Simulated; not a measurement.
# C4H9BF2Si: results and run times by method

C4H9BF2Si (SMILES FB(F)C1CC[SiH2]C1) has 17 atoms, and is taken here as neutral and with spin multiplicity 1. A run at the CCSD(T)/def2-SVP level (161 basis functions) needed 58 s, on 4 threads of an Arm Neoverse V1. Every run below took under a minute.

Neighbour distances include: Si–C 1.90 Å, B–F 1.32 Å, C–C 1.54 to 1.56 Å, B–C 1.56 Å. Single points, run with an electronic-structure code. Each run used 4 threads of an Arm Neoverse V1.

| Method | Basis | Energy (hartree) | Correlation energy (hartree) | Wall time | Notes |
| --- | --- | --- | --- | --- | --- |
| MP2 | def2-TZVPP (385 functions) | −670.90984 | −1.39386 | 13 s | 12 frozen orbitals |
| CCSD(T) | def2-SVP (161 functions) | −670.17337 | −1.20616 | 58 s | 12 frozen orbitals |

No cost ratio is given, since the runs differ in settings.

Another geometry was used too. Neighbour distances include: Si–C 1.91 Å, B–F 1.32 Å, C–C 1.53 to 1.55 Å, B–C 1.58 Å. Single point, run with an electronic-structure code. Settings: def2-SVP (161 functions); no search from other starts. r²SCAN-D4 took 2.7 s on 4 threads of an Arm Neoverse V1. Result: energy −671.40775 hartree.

The CCSD(T)/def2-SVP run was launched with `dft run input.yaml --threads 4 --pin off --max-ram 7830MiB --events-out events.jsonl --progress --plain --runs-dir runs`.

Each time is the wall time of a single run on a host shared with other jobs, which makes it rough. The times of the program are those of a development build of December 2026. Unless noted, its times include a search for a lower state from other starts. Results belong to these settings; their convergence is not shown here.
